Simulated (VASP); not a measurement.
# Ni: convergence, elastic tensor

Ni, P6_3/mmc (no. 194), 2 atoms in the cell. PBEsol, elastic tensor by finite differences; PAW potentials Ni (PBE set). VASP 6.6.1.

Wanted: bulk modulus within 3 %; shear modulus within 6 %; lowest eigenvalue of the elastic tensor within 10 %.

Geometry: relaxed with this functional.

POSCAR:
```
Ni
1.0
    2.4452549496      0.0000000000      0.0000000000
   -1.2226274748      2.1176529051      0.0000000000
    0.0000000000      0.0000000000      4.0191603015
Ni
2
Direct
    0.6666666667      0.3333333333      0.7500000000
    0.3333333333      0.6666666667      0.2500000000
```

On the elastic constants: by a convention, VASP's IBRION = 6 tables leave the cell's pressure out of the nine constants of the upper-left block (C11, C12, …, C33), while the moduli follow from the slopes of stress against strain, which include it. A cell that was relaxed at other settings is under some stress, which a low cutoff or a coarse mesh can make large. So each run's own pressure, from the first "in kB" line of its OUTCAR, was added to those nine before the moduli below were worked out. For the runs in the tables it lies between −5.1 and 0.03 GPa (negative under tension).

## Plane-wave cutoff (eV)

| Plane-wave cutoff (eV) | Bulk modulus (GPa) | Shear modulus (GPa) | Lowest eigenvalue of the elastic tensor (GPa) |
|---|---|---|---|
| 270 | 273.7 | 119 | 95.1 |
| 320 | 223.9 | 86.85 | 63.62 |
| 400 | 226.5 | 88.6 | 65.54 |
| 490 | 226.7 | 87.63 | 64.71 |
| 590 (reference) | 225.6 | 87.06 | 64.1 |

Chosen: 320, the loosest value from which every tighter one stays within half of the tolerance.

## All choices together

| Input | Bulk modulus (GPa) | Shear modulus (GPa) | Lowest eigenvalue of the elastic tensor (GPa) |
|---|---|---|---|
| program defaults, k mesh 6x6x4 (naive) | 271.7 | 119.5 | 84 |
| chosen settings | 223.9 | 86.85 | 63.62 |
| reference settings throughout | 225.6 | 87.06 | 64.1 |

The chosen settings stay within the tolerance of the reference run, but the reference itself isn't shown to be converged in: k mesh, Smearing width (eV).

## The input

INCAR:
```
PREC = Accurate ; ENCUT = 320
EDIFF = 1E-7 ; ISMEAR = 1
SIGMA = 0.2 ; LREAL = False
LASPH = True ; ALGO = Normal
NELM = 120 ; LWAVE = False
LCHARG = False ; GGA = PS
ISPIN = 2 ; MAGMOM = 1 1
LORBIT = 11 ; LMAXMIX = 4
IBRION = 6 ; NFREE = 2
POTIM = 0.015 ; NSW = 1
ISIF = 3 ; KPAR = 2
```

KPOINTS:
```
Automatic mesh
0
Gamma
  24 24 12
  0 0 0
```

Commands:
```
cat potpaw_PBE.64/Ni/POTCAR > POTCAR
mpirun -np 2 vasp_std > vasp.out
```

Limits: smearing widths are judged against 0.2 eV, not against zero width; the cell was relaxed beforehand at a higher cutoff and on a dense mesh; whether these settings would do for relaxing it wasn't tried.

The chosen input took VASP 6.6.1 856 s on 2 cores (AMD EPYC 9R45 (Zen 5)), a shared host.

## An input that fails: IBRION = 8, for which VASP prints no elastic tensor

It runs to its end, but its output holds no elastic tensor.

Changes against the starting input:
```
- IBRION = 6
+ IBRION = 8
```
